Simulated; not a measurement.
SiN3H3 at 2 levels of theory: results, times and hardware

SiN3H3 (SMILES N=[Si]N=[NH2+]) has 7 atoms, and is taken here with a charge of +1 and with spin multiplicity 2. A run at the r²SCAN-D4/def2-SVP level (75 basis functions) took 6.9 s, on 1 thread of an AMD EPYC (Zen 3).

Neighbour distances: Si–N 1.59 to 1.64 Å, N–N 1.30 Å, N–H 1.02 Å. Single points, run with an electronic-structure code. Settings: unrestricted. Each run used 1 thread of an AMD EPYC (Zen 3).

Method     Basis                    Energy (hartree)  Wall time  Notes
r²SCAN-D4  def2-SVP (75 functions)  −454.82651        6.9 s      no search from other starts
HF         STO-3G (27 functions)    −448.21707        2.2 s

No cost ratio is given, since the runs differ in settings. ⟨S²⟩ of the unrestricted determinant reaches 1.39, against 0.75 for a pure spin state.

The r²SCAN-D4/def2-SVP run was launched with:
    dft run input.yaml --threads 1 --pin off --max-ram 2610MiB --events-out events.jsonl --progress --plain --runs-dir runs

Times are wall-clock times, each measured once on a host shared with other jobs, which makes it rough. The times of the program are those of a development build of December 2026. Unless noted, its times include a search for a lower state from other starts. The results hold for the settings shown, and need not be converged.
